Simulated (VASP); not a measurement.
# Timings for NdTe: PBE and r²SCAN

The system is a crystal of composition NdTe. A run at the r²SCAN level (2 atoms, 8×8×8 k mesh) finished in 18 min in VASP, with 1 MPI rank on an AMD EPYC (Zen 5).

Cell: 2 atoms, space group F-43m, edges of 5.158 Å, angles of 60°, 48.52 Å³ per atom. Single points with populations, computed with VASP 6.6.1. Settings: spin-polarised. Each one ran with 1 MPI rank on an AMD EPYC (Zen 5).
- PBE (plane waves to 600 eV with PAW (Nd, Te); 6×6×6 mesh): 1.7 min; no gap, pressure −0.3 GPa, net moment 4.00 μB
- r²SCAN (plane waves to 800 eV with PAW (Nd, Te); 8×8×8 mesh; also fields on a grid): 18 min; no gap, pressure −0.7 GPa, net moment 4.00 μB

No ratio is drawn from the two times, since the runs differ in settings. The time of r²SCAN includes a first step with PBE, which took 4.4 min.

Each step of the r²SCAN run was launched with `mpirun -np 1 vasp_std > vasp.out`.

Times are wall-clock times, each measured once on a host shared with other jobs, which makes it rough. Some runs may not have reached the lowest state. Results belong to these settings; their convergence is not shown here.
